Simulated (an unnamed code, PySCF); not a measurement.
# Si2H4Br: results and run times by method

Si2H4Br (SMILES [SiH3][SiH]=[Br+]) has 7 atoms, and is taken here with a charge of +1 and with spin multiplicity 1. A run at the ωB97X-D3(BJ)/def2-TZVP level (146 basis functions) took 14 s in PySCF, on 1 thread of an Intel Xeon at 2.5 GHz.

Neighbour distances: Si–Br 2.19 Å, Si–Si 2.40 Å, Si–H 1.46 to 1.47 Å. Single point, run with PySCF 2.14.0 (with in-house routines). Settings: def2-TZVP (146 functions); density fitting. ωB97X-D3(BJ) took 14 s on 1 thread of an Intel Xeon at 2.5 GHz. Result: energy −3155.25249 hartree, HOMO–LUMO gap 9.16 eV.

Another geometry was used too. Neighbour distances: Si–Br 2.23 Å, Si–Si 2.33 Å, Si–H 1.48 to 1.49 Å. Single point with forces, run with the unnamed code. Settings: def2-mTZVP (92 functions), LDA. Result: energy −3149.32094 hartree.

Times are wall-clock times, each measured once on a shared host, where other jobs can slow it. The unnamed code was a development build of December 2026. Results belong to these settings; their convergence is not shown here.
